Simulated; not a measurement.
# C4H7GaO at 2 levels of theory: results, times and hardware

C4H7GaO (SMILES C#[C][Ga]([CH3])[CH2]O) has 13 atoms, and is taken here as neutral and with spin multiplicity 1. A run at the CCSD(T)/def2-SVP level (137 basis functions) took 91 s, on 2 threads of an AMD EPYC (Zen 3). Every run below took under five minutes.

Neighbour distances include: Ga–C 1.93 to 1.97 Å, C–O 1.46 Å, C–C 1.23 Å, O–H 0.97 Å. Single points, run with an electronic-structure code. Each one ran with 2 threads of an AMD EPYC (Zen 3).

| Method | Basis | Energy (hartree) | Correlation energy (hartree) | Wall time | Notes |
| --- | --- | --- | --- | --- | --- |
| MP2 | def2-TZVPP (301 functions) | −2154.79695 | −1.12544 | 31 s | 14 frozen orbitals |
| CCSD(T) | def2-SVP (137 functions) | −2154.16243 | −1.00823 | 91 s | 14 frozen orbitals |

No ratio is drawn from the two times, since the runs differ in settings.

The CCSD(T)/def2-SVP run was launched with `dft run input.yaml --threads 2 --pin off --max-ram 5220MiB --events-out events.jsonl --progress --plain --runs-dir runs`.

Times are wall-clock times, each measured once on a host shared with other jobs, which makes it rough. The program was a development build of December 2026, and later builds may differ in speed. Unless noted, its times include a search for a lower state from other starts. Results belong to these settings; their convergence is not shown here.
